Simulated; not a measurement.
# The cost of calculations on CH5AlS2

CH5AlS2 has 9 atoms, and is taken here as neutral and with spin multiplicity 1. A run at the CCSD(T)/def2-TZVPP level (227 basis functions) finished in 74 s, on 2 threads of an Intel Xeon Platinum 8175M (Skylake).

Neighbour distances include: S–S 2.08 Å, Al–S 2.25 to 2.43 Å, Al–C 1.95 Å, S–H 1.35 Å. Single points, computed with an electronic-structure code. Each one ran with 2 threads of an Intel Xeon Platinum 8175M (Skylake).

| Method | Basis | Energy (hartree) | Correlation energy (hartree) | HOMO–LUMO gap (eV) | Dipole (D) | Wall time | Notes |
| --- | --- | --- | --- | --- | --- | --- | --- |
| BLYP-D4 | def2-TZVPP (227 functions) | −1080.01329 | – | 3.59 | – | 3.2 s |  |
| revPBE-D4 | def2-TZVPP (227 functions) | −1079.83920 | – | 3.66 | – | 3.2 s |  |
| B97M-V | def2-TZVPP (227 functions) | −1079.77120 | – | 4.26 | – | 12 s |  |
| r²SCAN | def2-TZVPP (227 functions) | −1079.92139 | – | – | 1.83 | 7.0 s | also forces |
| HSE06-D4 | def2-TZVPP (227 functions) | −1079.56780 | – | 5.04 | – | 5.5 s |  |
| LC-ωPBE | def2-TZVPP (227 functions) | −1079.68973 | – | 10.84 | – | 4.2 s |  |
| PBE0-D4 | def2-TZVPP (227 functions) | −1079.59161 | – | 5.82 | – | 4.9 s |  |
| B2PLYP | def2-TZVPP (227 functions) | −1079.61343 | – | – | – | 8.5 s | 16 frozen orbitals |
| MP2 | def2-QZVPP (417 functions) | −1078.54917 | −0.66536 | – | – | 30 s | 16 frozen orbitals |
| RPA@PBE | def2-TZVPP (227 functions) | −1078.87177 | −1.07119 | – | – | 7.0 s | 16 frozen orbitals |
| CCSD(T) | def2-TZVPP (227 functions) | −1078.55238 | −0.70005 | – | – | 74 s | 16 frozen orbitals |

On like hardware and at like settings, B2PLYP/def2-TZVPP took about 2.7 times as long as BLYP-D4/def2-TZVPP, RPA@PBE/def2-TZVPP about 2.2 times and CCSD(T)/def2-TZVPP about 23 times. No ratio to BLYP-D4/def2-TZVPP is drawn for r²SCAN/def2-TZVPP or MP2/def2-QZVPP, since the runs differ in settings.

The CCSD(T)/def2-TZVPP run was launched with `dft run in.yaml --threads 2 --pin off --events-out ev --progress --plain --max-ram 4352MiB`.

Times are wall-clock times, each measured once on a shared host, where other jobs can slow it. The times of the program are those of a development build of December 2026. Unless noted, its times include a search for a lower state from other starts. The results hold for the settings shown, and need not be converged.
